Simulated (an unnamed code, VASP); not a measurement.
# What PBE and HSE06 cost for In2BiSb

The system is a crystal of composition In2BiSb. A run at the HSE06 level (4 atoms, 4×4×4 k mesh) finished in 1.8 min in the unnamed code, on 4 threads of an Arm Neoverse N1.

Cell: 4 atoms, space group R3m, edges of 8.149 Å, angles of 33.6°, 36.88 Å³ per atom. Single points with forces and stress, computed with the unnamed code. Settings: no spin polarisation.
- PBE (plane waves to 420 eV with PAW; 6×6×6 mesh; also bands on a path): 21 s on 2 threads of an Arm Neoverse V1; no gap, pressure 1.4 GPa, largest force 0.021 eV/Å
- r²SCAN (plane waves to 500 eV with PAW; 4×4×4 mesh): 7.9 s on 4 threads of an Arm Neoverse N1; no gap, pressure 0.2 GPa, largest force 0.029 eV/Å
- HSE06 (plane waves to 420 eV with PAW; 4×4×4 mesh): 1.8 min on 4 threads of an Arm Neoverse N1; no gap, pressure 0.0 GPa, largest force 0.021 eV/Å

No ratio to PBE is drawn for r²SCAN or HSE06, since the runs differ in hardware and settings.

Starting cell: 4 atoms, space group R3m, edges of 8.249 Å, angles of 33.6°, 38.36 Å³ per atom. Relaxation of cell and atoms, run with VASP 6.6.1. Settings: plane waves to 550 eV with PAW (Bi_d, In_d, Sb); a 6×6×6 k mesh; no spin polarisation; r²SCAN. Result: relaxed volume 36.86 Å³/atom, no gap.

r²SCAN includes a first relaxation with PBE.

The HSE06 run was launched with `dft run input.yaml --threads 4 --pin off --max-ram 3686MiB --backend cpu --events-out ev --progress --plain --runs-dir out`.

Times are wall-clock times, each measured once on a host shared with other jobs, which makes it rough. The times of the unnamed code are those of a development build of December 2026. The results hold for the settings shown, and need not be converged.
